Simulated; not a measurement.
# AuSi7: results and run times by method

AuSi7 has 8 atoms, and is taken here with a charge of −1 and with spin multiplicity 3, which need not be its ground state. A run at the PBE0-D4/def2-TZVP level (299 basis functions) took 25 s, on 6 threads of an Intel Xeon at 2.7 GHz. Every run below took under a minute.

Neighbour distances: Au–Si 2.50 to 2.52 Å, Si–Si 2.38 to 2.49 Å. Single points, computed with an electronic-structure code. Settings: def2-TZVP (299 functions); unrestricted; no search from other starts; core potential. Each run used 6 threads of an Intel Xeon at 2.7 GHz.

| Method | Energy (hartree) | Wall time | Notes |
| --- | --- | --- | --- |
| PBE-D4 | −2161.42958 | 9.0 s | started from an earlier run |
| CAM-B3LYP-D4 | −2162.26305 | 32 s | started from an earlier run |
| PBE0-D4 | −2161.52781 | 25 s |  |

No ratio to PBE-D4 is drawn for CAM-B3LYP-D4 or PBE0-D4, because of different settings or a start from an earlier run.

The PBE0-D4 run was launched with `dft run in.yaml --threads 6 --pin off --events-out ev --progress --plain --max-ram 7833MiB`.

Times are wall-clock times, each measured once on a shared host, where other jobs can slow it. The program was a development build of December 2026, and later builds may differ in speed. The results hold for the settings shown, and need not be converged.
